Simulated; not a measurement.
# The cost of calculations on C2H2OSe

C2H2OSe has 6 atoms, and is taken here as neutral and with spin multiplicity 1. A run at the CCSD(T)/def2-TZVPP level (169 basis functions) took 20 s, on 2 threads of an AMD EPYC 9R45 (Zen 5). Every run below took under a minute.

Neighbour distances: C–Se 1.89 Å, C–O 1.28 Å, Se–H 1.47 Å, C–H 1.11 Å. Single points, computed with an electronic-structure code. Settings: def2-TZVPP (169 functions). Each run used 2 threads of an AMD EPYC 9R45 (Zen 5).

| Method | Energy (hartree) | Correlation energy (hartree) | HOMO–LUMO gap (eV) | Wall time | Notes |
| --- | --- | --- | --- | --- | --- |
| PBE-D4 | −2553.51082 | – | – | 0.70 s |  |
| r²SCAN-D4 | −2553.93982 | – | – | 1.2 s |  |
| B3LYP-D4 | −2554.07598 | – | – | 0.95 s |  |
| PBE0-D4 | −2553.57067 | – | 4.63 | 0.95 s |  |
| ωB97M-V | −2553.84003 | – | – | 2.7 s |  |
| CCSD(T) | −2552.29162 | −0.85249 | – | 20 s | 12 frozen orbitals |

At the same numerical settings on the same kind of machine, ωB97M-V took about 2.2 times as long as r²SCAN-D4, and CCSD(T) about 16 times. No ratio to r²SCAN-D4 is drawn for B3LYP-D4 or PBE0-D4, because of a very short run.

The CCSD(T) run was launched with `dft run in.yaml --threads 2 --pin off --events-out ev --progress --plain --max-ram 4352MiB`.

Times are wall-clock times, each measured once on a shared host, where other jobs can slow it. The program was a development build of December 2026, and later builds may differ in speed. Unless noted, its times include a search for a lower state from other starts. Results belong to these settings; their convergence is not shown here.
